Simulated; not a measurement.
# The cost of calculations on SnP2H6F4

SnP2H6F4 has 13 atoms, and is taken here as neutral and with spin multiplicity 3, which need not be its ground state. A run at the PBE0-D4/def2-TZVP level (284 basis functions) needed 2.1 min, on 4 threads of an Arm Neoverse V1. Every run below took under five minutes.

Neighbour distances: Sn–P 2.68 Å, Sn–F 1.95 Å, P–H 1.41 Å. Single points, run with an electronic-structure code. Settings: def2-TZVP (284 functions); unrestricted; no search from other starts; core potential. Each one ran with 4 threads of an Arm Neoverse V1.

| Method | Energy (hartree) | Wall time | Notes |
| --- | --- | --- | --- |
| PBE-D4 | −1299.41170 | 16 s | started from an earlier run |
| r²SCAN-D4 | −1299.96151 | 38 s | started from an earlier run |
| PBE0-D4 | −1299.43782 | 2.1 min |  |

No ratio to PBE-D4 is drawn for r²SCAN-D4 or PBE0-D4, because of different settings or a start from an earlier run.

The PBE0-D4 run was launched with `dft run in.yaml --threads 4 --pin off --events-out ev --progress --plain --max-ram 4787MiB`.

Times are wall-clock times, each measured once on a shared host, where other jobs can slow it. The times of the program are those of a development build of December 2026. Results belong to these settings; their convergence is not shown here.
